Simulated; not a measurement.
# The cost of calculations on C4H7FO2Se

C4H7FO2Se (SMILES O=[SeH]C(F)C1COC1) has 15 atoms, and is taken here as neutral and with spin multiplicity 1. A run at the CCSD(T)/def2-SVP level (165 basis functions) needed 1.7 min, on 4 threads of an Arm Neoverse V1. Every run below took under five minutes.

Neighbour distances include: Se–O 1.64 Å, C–Se 2.00 Å, C–F 1.36 Å, C–O 1.42 to 1.43 Å. Single points, run with an electronic-structure code. Hardware for each run: 4 threads of an Arm Neoverse V1.

| Method | Basis | Energy (hartree) | Correlation energy (hartree) | Wall time | Notes |
| --- | --- | --- | --- | --- | --- |
| MP2 | def2-TZVPP (363 functions) | −2806.25437 | −1.67281 | 16 s | 16 frozen orbitals |
| CCSD(T) | def2-SVP (165 functions) | −2805.21798 | −1.43455 | 1.7 min | 16 frozen orbitals |

No cost ratio is given, since the runs differ in settings.

Another geometry was used too. Neighbour distances include: Se–O 1.59 Å, C–Se 2.04 Å, C–F 1.36 Å, C–O 1.42 to 1.43 Å. Single point, run with an electronic-structure code. Settings: def2-SVP (165 functions); no search from other starts. r²SCAN-D4 took 3.3 s on 4 threads of an Arm Neoverse V1. Result: energy −2807.52822 hartree.

The CCSD(T)/def2-SVP run was launched with `dft run input.yaml --threads 4 --pin off --max-ram 7830MiB --events-out events.jsonl --progress --plain --runs-dir runs`.

Times are wall-clock times, each measured once on a host shared with other jobs, which makes it rough. The times of the program are those of a development build of December 2026. Unless noted, its times include a search for a lower state from other starts. The results hold for the settings shown, and need not be converged.
